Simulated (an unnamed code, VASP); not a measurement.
# How long does HSE06 take for Sn5Ge19O48?

The system is a periodic cell of composition Sn5Ge19O48. A run at the HSE06 level (72 atoms, 1×1×1 k mesh) needed 4.4 min in the unnamed code, on 7 threads of an Arm Neoverse V2.

Cell: 72 atoms, space group P1, edges of 9.016, 9.039 and 8.831 Å, angles of 90°, 10.00 Å³ per atom. Single point with forces, populations and analysis of states, run with the unnamed code. Settings: plane waves to 420 eV with PAW; a 1×1×1 k mesh; no spin polarisation. HSE06 took 4.4 min on 7 threads of an Arm Neoverse V2. Result: gap 3.22 eV, largest force 0.179 eV/Å.

The cell is the same as above. Single point with forces, stress and fields on a grid, run with VASP 6.6.1. Settings: plane waves to 600 eV with PAW (Ge_d, O, Sn_d); a 1×1×1 shifted k mesh; no spin polarisation; PBEsol. Result: gap 4.19 eV, pressure 0.0 GPa, largest force 0.060 eV/Å.

Times are wall-clock times, each measured once on a host shared with other jobs, which makes it rough. The times of the unnamed code are those of a development build of December 2026. Gaps are read on the k mesh, which can miss the band edges. The 1×1×1 mesh is coarse, and a denser one would cost more. Results belong to these settings; their convergence is not shown here.
